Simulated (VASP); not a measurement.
How long does r²SCAN take for WSb2?

The system is a crystal of composition WSb2. A run at the r²SCAN level (3 atoms, 12×12×6 k mesh) finished in 2.9 min in VASP, with 1 MPI rank on an Intel Xeon 6975P-C (Granite Rapids). Every run below took under five minutes.

Cell: 3 atoms, space group P-3m1, edges of 3.465, 3.465 and 6.717 Å, angles of 90°, 90° and 120°, 23.28 Å³ per atom. Single points with forces and stress, computed with VASP 6.6.1. Settings: plane waves to 520 eV with PAW (Sb, W_sv); a 12×12×6 k mesh; no spin polarisation. Each run used 1 MPI rank on an Intel Xeon 6975P-C (Granite Rapids).

Method  Gap (eV)  Pressure (GPa)  Largest force (eV/Å)  Wall time  Notes
PBE     none      −0.1            0.010                 51 s
RPBE    none      1.8             0.098                 49 s       also fields on a grid
r²SCAN  none      −1.5            0.334                 2.9 min

No ratio to PBE is drawn for r²SCAN, since the runs differ in settings. The time of r²SCAN includes a first step with PBE, which took 39 s.

Each step of the r²SCAN run was launched with:
    mpirun -np 1 vasp_std > vasp.out

Times are wall-clock times, each measured once on a shared host, where other jobs can slow it. Results belong to these settings; their convergence is not shown here.
